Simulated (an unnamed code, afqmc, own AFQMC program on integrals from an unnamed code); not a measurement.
# The cost of calculations on C3H9ClFNTi

C3H9ClFNTi has 16 atoms, and is taken here as neutral and with spin multiplicity 1. A run at the CCSD(T)/def2-QZVPP level (718 basis functions) took 10 min in the unnamed code, on one NVIDIA H100 GPU and 2 threads of an AMD EPYC 7R13 (Zen 3).

Neighbour distances include: Ti–Cl 2.22 Å, Ti–F 1.74 Å, Ti–N 1.84 Å, Ti–C 2.06 to 2.92 Å. Single points, computed with the unnamed code. Hardware for each run: one NVIDIA H100 GPU and 2 threads of an AMD EPYC 7R13 (Zen 3).

| Method | Basis | Energy (hartree) | Correlation energy (hartree) | Wall time | Notes |
| --- | --- | --- | --- | --- | --- |
| PBE | def2-TZVP (291 functions) | −1583.56786 | – | 6.0 s | unrestricted |
| r²SCAN | def2-TZVP (291 functions) | −1584.10085 | – | 7.0 s | unrestricted |
| HF | def2-SVP (164 functions) | −1580.31036 | – | 7.0 s | unrestricted |
| B3LYP | def2-TZVP (291 functions) | −1584.33564 | – | 10 s | unrestricted |
| PBE0 | def2-TZVP (291 functions) | −1583.62780 | – | 9.5 s | unrestricted |
| ωB97M-V | def2-TZVP (291 functions) | −1584.08242 | – | 8.0 s | unrestricted |
| B2PLYP | def2-TZVP (291 functions) | −1583.69199 | – | 7.5 s | 19 frozen orbitals; unrestricted |
| CCSD(T) | def2-TZVPP (387 functions) | −1582.37606 | −1.46664 | 11 s | 19 frozen orbitals |
| CCSD(T) | def2-QZVPP (718 functions) | −1582.50715 | −1.55715 | 10 min | 19 frozen orbitals |

No ratio to PBE/def2-TZVP is drawn for the higher levels, because of different settings or searches for a lower state.

The geometry is the same as above. Single point, run with afqmc (an in-house AFQMC program). Settings: def2-SVP (164 functions); 44 correlated electrons; integrals made beforehand. AFQMC/CISD (phaseless, with the CISD trial state; statistical error 0.56 millihartree) result: energy −1581.48853 hartree.

The CCSD(T)/def2-QZVPP run was launched with `dft run in.yaml --threads 2 --pin off --events-out ev --progress --plain --max-ram 49920MiB --backend cuda --devices 0, --max-vram 37GiB`.

Each time is the wall time of a single run on a host shared with other jobs, which makes it rough. Other jobs may have used the GPU too. The times of the unnamed code are those of a development build of December 2026. Unless noted, its times include a search for a lower state from other starts. The results hold for the settings shown, and need not be converged.
